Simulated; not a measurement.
# CH3BClFO at 6 levels of theory: results, times and hardware

CH3BClFO has 8 atoms, and is taken here with a charge of −1 and with spin multiplicity 2. A run at the CCSD(T)/def2-SVP level (89 basis functions) took 40 s, on 1 thread of an Arm Neoverse V2.

Neighbour distances include: B–Cl 1.88 Å, C–F 1.42 Å, C–O 1.40 Å, B–C 1.59 Å. Single points, run with an electronic-structure code. Settings: def2-SVP (89 functions); unrestricted. Each run used 1 thread of an Arm Neoverse V2.
- PBE: 3.9 s; energy −699.25938 hartree
- HF: 1.2 s; energy −697.77142 hartree
- B3LYP: 4.8 s; energy −699.73119 hartree
- ωB97M-V: 20 s; energy −699.60865 hartree
- MP2 (9 frozen orbitals): 1.6 s; energy −698.49231 hartree, correlation energy −0.72089 hartree
- CCSD(T) (9 frozen orbitals): 40 s; energy −698.55001 hartree, correlation energy −0.77858 hartree

No ratio to PBE is drawn for the higher levels, because of different settings or searches for a lower state. MP2 gives 93 % of the correlation energy of CCSD(T).

The CCSD(T) run was launched with `dft run molecule.yaml --threads 1 --pin off --max-ram 3480MiB --events-out events.jsonl --progress --plain --runs-dir runs`.

Times are wall-clock times, each measured once on a host shared with other jobs, which makes it rough. The program was a development build of December 2026, and later builds may differ in speed. Unless noted, its times include a search for a lower state from other starts. The results hold for the settings shown, and need not be converged.
